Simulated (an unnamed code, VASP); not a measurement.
What PBE and HSE06 cost for SnCHF

The system is a slab of composition SnCHF. A run at the HSE06 level (4 atoms, 6×6×1 k mesh) finished in 2.2 min in the unnamed code, on 4 threads of an Arm Neoverse V2.

Cell: 4 atoms, edges of 3.605, 3.605 and 30.831 Å, angles of 90°, 90° and 120°. Single points with forces, stress and bands on a path, run with the unnamed code. Settings: no spin polarisation. Each run used 4 threads of an Arm Neoverse V2.

Method   Basis        k mesh   Gap (eV)  Largest force (eV/Å)  Wall time  Notes
PBE      PAW, 420 eV  12×12×1  1.96      0.558                 7.4 s
r²SCAN   PAW, 500 eV  12×12×1  2.28      0.002                 11 s
HSE06    PAW, 420 eV  6×6×1    2.86      0.146                 2.2 min
PBE0     PAW, 420 eV  6×6×1    3.54      0.146                 2.2 min    also fields on a grid
r²SCANh  PAW, 500 eV  6×6×1    2.85      0.192                 3.1 min

No ratio to PBE is drawn for the higher levels, since the runs differ in settings.

The cell is the same as above. Single points with forces and stress, computed with VASP 6.6.1. Settings: no spin polarisation. Each run used 1 MPI rank on an Intel Xeon.

Method  Basis                        k mesh   Gap (eV)  Largest force (eV/Å)  Notes
PBE     PAW (C, F, H, Sn_d), 520 eV  12×12×1  1.95      0.745
r²SCAN  PAW (C, F, H, Sn_d), 580 eV  12×12×1  2.29      0.272                 also fields on a grid
HSE06   PAW (C, F, H, Sn_d), 520 eV  6×6×1    2.86      0.110                 also fields on a grid

The starting cell is the same as above. Relaxation of the atoms and part of the cell, run with the unnamed code. Further output: fields on a grid. Settings: plane waves to 420 eV with PAW; a 6×6×1 k mesh; no spin polarisation. HSE06 took 5.5 min on 4 threads of an Arm Neoverse V2. Result: gap 2.88 eV.

Another structure of this composition, at the start: 4 atoms, edges of 3.639, 3.639 and 30.831 Å, angles of 90°, 90° and 120°. Relaxations of the atoms and part of the cell, run with the unnamed code. Settings: a 12×12×1 k mesh; no spin polarisation. Each one ran with 4 threads of an Arm Neoverse V2.

Method  Basis        Gap (eV)  Wall time
LDA     PAW, 420 eV  2.05      22 s
r²SCAN  PAW, 500 eV  2.28      33 s

No ratio is drawn from the two times, since the runs differ in settings.

The HSE06 (unnamed code, single point) run was launched with:
    dft run input.yaml --threads 4 --pin off --max-ram 5529MiB --backend cpu --events-out ev --progress --plain --runs-dir out

Each time is the wall time of a single run on a shared host, where other jobs can slow it. The unnamed code was a development build of December 2026, and later builds may differ in speed. Gaps lie between the cell's highest filled and lowest empty level on the k mesh. The results hold for the settings shown, and need not be converged.
